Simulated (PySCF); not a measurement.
# C2H7FOSi2 at 3 levels of theory: results, times and hardware

C2H7FOSi2 (SMILES O[SiH]1C[SiH2]C1F) has 13 atoms, and is taken here as neutral and with spin multiplicity 1. A TDDFT calculation at the PBE0/def2-SVPD level (190 basis functions) needed 20 s in PySCF, on 1 thread of an Arm Neoverse V1.

Neighbour distances include: Si–O 1.62 Å, Si–C 1.92 to 1.94 Å, C–F 1.40 Å, Si–H 1.45 to 1.46 Å. TDDFT calculations with polarisability, run with PySCF 2.14.0 (with in-house routines). Settings: density fitting. Hardware for each run: 1 thread of an Arm Neoverse V1.

| Method | Basis | Lowest singlet excitation (eV) | HOMO–LUMO gap (eV) | Wall time | Notes |
| --- | --- | --- | --- | --- | --- |
| LDA | aug-cc-pVDZ (209 functions) | 4.95 | 4.77 | 19 s | 3 singlets and 5 triplets; Tamm–Dancoff |
| KT2 | def2-SVPD (190 functions) | 5.09 | 4.96 | 17 s | 6 singlets and 2 triplets; continuum solvent, dimethylsulfoxide |
| PBE0 | def2-SVPD (190 functions) | 5.64 | 7.16 | 20 s | 6 singlets and 2 triplets |

No ratio to LDA/aug-cc-pVDZ is drawn for PBE0/def2-SVPD, since the runs differ in settings.

Each time is the wall time of a single run on a host shared with other jobs, which makes it rough. The results hold for the settings shown, and need not be converged.
